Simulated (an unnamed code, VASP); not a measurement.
# HgF2: results and run times by method

The system is a crystal of composition HgF2. A run at the r²SCAN level (12 atoms, 4×6×3 k mesh) finished in 8.9 min in VASP, with 1 MPI rank on an Intel Xeon Platinum 8488C (Sapphire Rapids).

Cell: 12 atoms, space group Pnma, edges of 5.986, 3.662 and 7.151 Å, angles of 90°, 13.06 Å³ per atom. Single points with forces, stress and field gradients, run with VASP 6.6.1. Settings: plane waves to 520 eV with PAW (F, Hg); a 4×6×3 k mesh; no spin polarisation.

| Method | Gap (eV) | Pressure (GPa) | Largest force (eV/Å) | Wall time | Hardware |
| --- | --- | --- | --- | --- | --- |
| PBE | 0.74 | 5.6 | 0.052 | 4.6 min | 1 MPI rank, Intel Xeon Platinum 8375C (Ice Lake) |
| r²SCAN | 1.28 | 0.1 | 0.017 | 8.9 min | 1 MPI rank, Intel Xeon Platinum 8488C (Sapphire Rapids) |

No ratio is drawn from the two times, since the runs differ in hardware. From PBE to r²SCAN the gap goes from 0.74 to 1.28 eV. The time of r²SCAN includes a first step with PBE, which took 1.9 min.

Starting cell: 12 atoms, space group Pnma, edges of 5.930, 3.677 and 7.167 Å, angles of 90°, 13.02 Å³ per atom. Relaxation of cell and atoms, computed with the unnamed code. Settings: plane waves to 500 eV with PAW; a 4×6×4 k mesh; no spin polarisation. r²SCAN+rVV10 result: relaxed volume 12.70 Å³/atom, gap 1.35 eV.

Each step of the r²SCAN run was launched with `mpirun -np 1 vasp_std > vasp.out`.

Times are wall-clock times, each measured once on a shared host, where other jobs can slow it. The unnamed code was a development build of December 2026. Gaps are read on the k mesh, which can miss the band edges. The results hold for the settings shown, and need not be converged.
